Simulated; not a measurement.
C5H9O: results and run times by method

C5H9O (SMILES C[C+]1CCOC1) has 15 atoms, and is taken here with a charge of +1 and with spin multiplicity 1. A run at the r²SCAN-D4/def2-SVP level (129 basis functions) finished in 4.8 s, on 2 threads of an Intel Xeon. Every run below took under ten seconds.

Neighbour distances: C–O 1.39 to 1.42 Å, C–C 1.44 to 1.54 Å, C–H 1.09 to 1.11 Å. Single points, computed with an electronic-structure code. Each run used 2 threads of an Intel Xeon.

Method     Basis                     Energy (hartree)  Wall time  Notes
r²SCAN-D4  def2-SVP (129 functions)  −270.48878        4.8 s      no search from other starts
HF         STO-3G (39 functions)     −265.88215        0.59 s

No ratio is drawn from the two times, since the runs differ in settings.

The r²SCAN-D4/def2-SVP run was launched with:
    dft run input.yaml --threads 2 --pin off --max-ram 4350MiB --events-out events.jsonl --progress --plain --runs-dir runs

Each time is the wall time of a single run on a shared host, where other jobs can slow it. The times of the program are those of a development build of December 2026. Unless noted, its times include a search for a lower state from other starts. The results hold for the settings shown, and need not be converged.
